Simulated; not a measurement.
# How long does HSE06 take for SrNi?

The system is a crystal of composition SrNi. A run at the HSE06 level (2 atoms, 6×6×6 k mesh) finished in 97 s, on 2 threads of an Arm Neoverse V1. Every run below took under five minutes.

Cell: 2 atoms, space group Pm-3m, edges of 3.643 Å, angles of 90°, 24.17 Å³ per atom. Single points with forces, stress and populations, computed with an electronic-structure code. Settings: spin-polarised. Each run used 2 threads of an Arm Neoverse V1.
- PBE (plane waves to 420 eV with PAW; 10×10×10 mesh): 6.6 s; no gap, pressure 0.0 GPa, net moment 0.13 μB
- r²SCAN (plane waves to 500 eV with PAW; 10×10×10 mesh; also fields on a grid): 20 s; no gap, pressure −0.1 GPa, net moment 0.20 μB
- HSE06 (plane waves to 420 eV with PAW; 6×6×6 mesh; also fields on a grid): 97 s; no gap, pressure 1.7 GPa, net moment 0.24 μB

No ratio to PBE is drawn for r²SCAN or HSE06, since the runs differ in settings.

Starting cell: 2 atoms, space group Pm-3m, edges of 4.051 Å, angles of 90°, 33.25 Å³ per atom. Relaxation of cell and atoms, computed with an electronic-structure code. Further output: populations. Settings: plane waves to 500 eV with PAW; a 10×10×10 k mesh; spin-polarised. r²SCAN took 4.6 min on 1 thread of an Intel Xeon at 2.5 GHz (Skylake/Cascade Lake). Result: relaxed volume 23.96 Å³/atom, no gap, net moment 0.20 μB.

The HSE06 run was launched with `dft run input.yaml --threads 2 --pin off --max-ram 2662MiB --backend cpu --events-out ev --progress --plain --runs-dir out`.

Times are wall-clock times, each measured once on a host shared with other jobs, which makes it rough. The program was a development build of December 2026, and later builds may differ in speed. With spin, its times can include a search for a lower state. Some runs may not have reached the lowest state. Results belong to these settings; their convergence is not shown here.
